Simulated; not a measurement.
# Timings for C4H6ClF3: r²SCAN, CCSD(T) and more

C4H6ClF3 (SMILES FC(F)(F)CCCCl) has 14 atoms, and is taken here as neutral and with spin multiplicity 1. A run at the CCSD(T)/def2-SVP level (146 basis functions) needed 80 s, on 2 threads of an Arm Neoverse V1. Every run below took under five minutes.

Neighbour distances: C–Cl 1.81 Å, C–F 1.34 to 1.35 Å, C–C 1.51 to 1.53 Å, C–H 1.10 Å. Single points, computed with an electronic-structure code. Hardware for each run: 2 threads of an Arm Neoverse V1.
- MP2 (def2-TZVPP, 343 functions; 12 frozen orbitals): 18 s; energy −914.61824 hartree, correlation energy −1.60659 hartree
- CCSD(T) (def2-SVP, 146 functions; 12 frozen orbitals): 80 s; energy −913.63515 hartree, correlation energy −1.32764 hartree

No cost ratio is given, since the runs differ in settings.

Another geometry was used too. Neighbour distances: C–Cl 1.79 Å, C–F 1.34 Å, C–C 1.51 to 1.53 Å, C–H 1.09 Å. Single point, computed with an electronic-structure code. Settings: def2-SVP (146 functions); no search from other starts. r²SCAN-D4 took 3.6 s on 2 threads of an Arm Neoverse V1. Result: energy −915.05646 hartree, HOMO–LUMO gap 7.70 eV.

The CCSD(T)/def2-SVP run was launched with `dft run input.yaml --threads 2 --pin off --max-ram 5220MiB --events-out events.jsonl --progress --plain --runs-dir runs`.

Times are wall-clock times, each measured once on a shared host, where other jobs can slow it. The program was a development build of December 2026, and later builds may differ in speed. Unless noted, its times include a search for a lower state from other starts. The results hold for the settings shown, and need not be converged.
